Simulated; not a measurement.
# What r²SCAN and CCSD(T) cost for GeSi3H9Br

GeSi3H9Br (SMILES [SiH3][SiH]([GeH3])[SiH2]Br) has 14 atoms, and is taken here as neutral and with spin multiplicity 1. A run at the CCSD(T)/def2-SVP level (163 basis functions) took 2.1 min, on 2 threads of an Intel Xeon at 2.5 GHz (Skylake/Cascade Lake). Every run below took under five minutes.

Neighbour distances include: Si–Br 2.25 Å, Ge–Si 2.38 Å, Si–Si 2.34 to 2.35 Å, Ge–H 1.53 to 1.54 Å. Single points, run with an electronic-structure code. Each one ran with 2 threads of an Intel Xeon at 2.5 GHz (Skylake/Cascade Lake).
- MP2 (def2-TZVPP, 348 functions; 33 frozen orbitals): 66 s; energy −5520.81569 hartree, correlation energy −0.91596 hartree
- CCSD(T) (def2-SVP, 163 functions; 33 frozen orbitals): 2.1 min; energy −5519.87115 hartree, correlation energy −0.85961 hartree

No ratio is drawn from the two times, since the runs differ in settings.

Another geometry was used too. Neighbour distances include: Si–Br 2.24 Å, Ge–Si 2.36 Å, Si–Si 2.33 to 2.34 Å, Ge–H 1.50 Å. Single point, run with an electronic-structure code. Settings: def2-SVP (163 functions); no search from other starts. r²SCAN-D4 took 8.4 s on 2 threads of an Intel Xeon at 2.5 GHz (Skylake/Cascade Lake). Result: energy −5524.14460 hartree, HOMO–LUMO gap 5.41 eV.

The CCSD(T)/def2-SVP run was launched with `dft run input.yaml --threads 2 --pin off --max-ram 5220MiB --events-out events.jsonl --progress --plain --runs-dir runs`.

Each time is the wall time of a single run on a shared host, where other jobs can slow it. The times of the program are those of a development build of December 2026. Unless noted, its times include a search for a lower state from other starts. The results hold for the settings shown, and need not be converged.
